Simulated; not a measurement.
The cost of calculations on Mo18CS34

The system is a supercell of composition Mo18CS34 with a charge of +1 per cell. A run at the HSE06 level (53 atoms, 1×1×1 shifted k mesh) took 8.9 min, on 8 threads of an Intel Xeon Platinum 8259CL (Cascade Lake), building on an earlier run. Every run below took under ten minutes.

Cell: 53 atoms, edges of 9.367, 9.367 and 12.083 Å, angles of 90°, 90° and 120°, 17.32 Å³ per atom. Single points with forces, run with an electronic-structure code. Settings: a 1×1×1 shifted k mesh; spin-polarised; total moment held.

Method  Basis                         Gap (eV)  Largest force (eV/Å)  Net moment (μB)  Wall time  Hardware                                              Notes
LDA     PAW (an earlier set), 420 eV  0.07      0.436                 1.00             32 s       8 threads, Intel Xeon Platinum 8259CL (Cascade Lake)
PBE     PAW (an earlier set), 550 eV  0.10      0.013                 1.00             32 s       8 threads, Intel Xeon Platinum 8259CL (Cascade Lake)
r²SCAN  PAW (an earlier set), 500 eV  0.18      0.303                 1.00             73 s       8 threads, Intel Xeon Platinum 8259CL (Cascade Lake)
HSE06   PAW (an earlier set), 420 eV  –         0.581                 –                8.9 min    8 threads, Intel Xeon Platinum 8259CL (Cascade Lake)  started from an earlier run; also populations, field gradients and analysis of states
HSE06   PAW (an earlier set), 420 eV  –         0.581                 –                96 s       1 × NVIDIA H100 + 2 threads, AMD EPYC 7R13 (Zen 3)    started from an earlier run; also populations, field gradients and analysis of states

No ratio to PBE is drawn for r²SCAN, HSE06 (CPU) or HSE06 (GPU), since the runs differ in hardware or settings. At one k point in this cell, the results of HSE06 (CPU) and HSE06 (GPU) may be off.

The HSE06 (CPU) run was launched with:
    dft run input.yaml --threads 8 --pin off --max-ram 18841MiB --backend cpu --events-out ev --progress --plain --runs-dir out

Each time is the wall time of a single run on a host shared with other jobs, which makes it rough. Other jobs may have used the GPU too. The times of the program are those of a development build of December 2026. With spin, its times can include a search for a lower state. Gaps lie between the cell's highest filled and lowest empty level on the k mesh. The 1×1×1 mesh is coarse, and a denser one would cost more. Results belong to these settings; their convergence is not shown here.
